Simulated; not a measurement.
# How long does HSE06 take for MnAl31N32?

The system is a supercell of composition MnAl31N32 with a charge of +1 per cell. A run at the HSE06 level (64 atoms, 1×1×1 shifted k mesh) needed 4.9 min, on 7 threads of an Arm Neoverse V2.

Cell: 64 atoms, edges of 8.755 Å, angles of 90°, 10.49 Å³ per atom. Single points with forces, populations and analysis of states, run with an electronic-structure code. Settings: a 1×1×1 shifted k mesh; spin-polarised; symmetry off.

| Method | Basis | Gap (eV) | Largest force (eV/Å) | Net moment (μB) | Wall time | Hardware |
| --- | --- | --- | --- | --- | --- | --- |
| LDA | PAW, 420 eV | 0.13 | 0.120 | 3.00 | 15 s | 1 × NVIDIA H100 + 2 threads, AMD EPYC 7R13 (Zen 3) |
| PBE | PAW, 420 eV | 0.29 | 0.216 | 3.00 | 15 s | 1 × NVIDIA H100 + 2 threads, AMD EPYC 7R13 (Zen 3) |
| r²SCAN | PAW, 500 eV | 0.67 | 0.363 | 3.00 | 30 s | 1 × NVIDIA H100 + 2 threads, AMD EPYC 7R13 (Zen 3) |
| HSE06 | PAW, 420 eV | 1.90 | 0.438 | 3.00 | 4.9 min | 7 threads, Arm Neoverse V2 |
| PBE0 | PAW, 420 eV | 2.67 | 0.427 | 3.00 | 60 s | 1 × NVIDIA H100 + 2 threads, AMD EPYC 7R13 (Zen 3) |

No ratio to PBE is drawn for r²SCAN, HSE06 or PBE0, because of different hardware or settings or searches for a lower state. The gap is 1.61 eV wider with HSE06 than with PBE.

The HSE06 run was launched with `dft run in.yaml --threads 7 --pin off --max-ram 13300MiB --runs-dir r --events-out ev --progress --plain`.

Each time is the wall time of a single run on a shared host, where other jobs can slow it. Other jobs may have used the GPU too. The program was a development build of December 2026, and later builds may differ in speed. With spin, its times can include a search for a lower state. Gaps lie between the cell's highest filled and lowest empty level on the k mesh. The 1×1×1 mesh is coarse, and a denser one would cost more. Results belong to these settings; their convergence is not shown here.
